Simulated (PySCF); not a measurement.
# What PBE and PBE0 cost for C7H12O

C7H12O (SMILES C#CCCC(C)OC) has 20 atoms, and is taken here as neutral and with spin multiplicity 1. An NMR calculation at the PBE0/pcSseg-1 level (196 basis functions) needed 21 s in PySCF, on 1 thread of an Arm Neoverse V1. Every run below took under a minute.

Neighbour distances: C–O 1.40 to 1.42 Å, C–C 1.20 to 1.53 Å, C–H 1.05 to 1.10 Å. NMR calculations, run with PySCF 2.14.0 (with in-house routines). Settings: pcSseg-1 (196 functions); density fitting. Each run used 1 thread of an Arm Neoverse V1.

| Method | Mean C shielding (ppm) | Mean H shielding (ppm) | HOMO–LUMO gap (eV) | Wall time | Notes |
| --- | --- | --- | --- | --- | --- |
| PBE | 127.9 | 29.33 | 6.02 | 49 s | also field gradients |
| PBE0 | 132.7 | 29.47 | 8.58 | 21 s |  |

No ratio is drawn from the two times, since the runs differ in settings.

Each time is the wall time of a single run on a host shared with other jobs, which makes it rough. Results belong to these settings; their convergence is not shown here.
